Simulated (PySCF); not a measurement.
# What ωB97X and PBE0 cost for C3H5F3NO

C3H5F3NO (SMILES CNC([O-])C(F)(F)F) has 13 atoms, and is taken here with a charge of −1 and with spin multiplicity 1. An NMR calculation at the PBE0/pcSseg-1 level (161 basis functions) finished in 24 s in PySCF, on 1 thread of an Arm Neoverse N1.

Neighbour distances include: C–F 1.34 to 1.37 Å, C–O 1.29 Å, C–N 1.44 to 1.50 Å, C–C 1.55 Å. NMR calculation, run with PySCF 2.14.0 (with in-house routines). Settings: pcSseg-1 (161 functions); density fitting. PBE0 took 24 s on 1 thread of an Arm Neoverse N1. Result: mean C shielding 97.1 ppm, mean H shielding 28.78 ppm, HOMO–LUMO gap 6.01 eV.

The geometry is the same as above. Single point, run with PySCF 2.14.0 (with in-house routines). Settings: ma-def2-SVP (169 functions); density fitting. ωB97X-D3(BJ) took 14 s on 1 thread of an Arm Neoverse N1. Result: energy −546.57986 hartree, HOMO–LUMO gap 8.33 eV.

Each time is the wall time of a single run on a shared host, where other jobs can slow it. Results belong to these settings; their convergence is not shown here.
